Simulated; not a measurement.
# Timings for Si47C47O: PBE, HSE06 and more

The system is a supercell of composition Si47C47O. A run at the HSE06 level (95 atoms, 1×1×1 shifted k mesh) needed 6.1 min, on 8 threads of an Intel Xeon Platinum 8259CL (Cascade Lake), building on an earlier run. Every run below took under ten minutes.

Cell: 95 atoms, edges of 10.718, 10.718 and 10.129 Å, angles of 90°, 90° and 120°, 10.61 Å³ per atom. Single points with forces, run with an electronic-structure code. Settings: a 1×1×1 shifted k mesh; spin-polarised; total moment held. Each run used 8 threads of an Intel Xeon Platinum 8259CL (Cascade Lake).
- PBE (plane waves to 420 eV with PAW (an earlier set); started from an earlier run): 11 s; gap 0.83 eV, largest force 0.006 eV/Å, net moment 2.00 μB
- r²SCAN (plane waves to 500 eV with PAW (an earlier set)): 45 s; gap 1.28 eV, largest force 0.204 eV/Å, net moment 2.00 μB
- HSE06 (plane waves to 420 eV with PAW (an earlier set); started from an earlier run; also populations, field gradients and analysis of states): 6.1 min; gap 1.66 eV, largest force 0.275 eV/Å, net moment 2.00 μB

No ratio to PBE is drawn for r²SCAN or HSE06, since the runs differ in settings. From PBE to HSE06 the gap goes from 0.83 to 1.66 eV. At one k point in this cell, the results of HSE06 may be off.

The HSE06 run was launched with `dft run input.yaml --threads 8 --pin off --max-ram 19783MiB --backend cpu --events-out ev --progress --plain --runs-dir out`.

Each time is the wall time of a single run on a host shared with other jobs, which makes it rough. The times of the program are those of a development build of December 2026. With spin, its times can include a search for a lower state. Gaps lie between the cell's highest filled and lowest empty level on the k mesh. The results hold for the settings shown, and need not be converged.
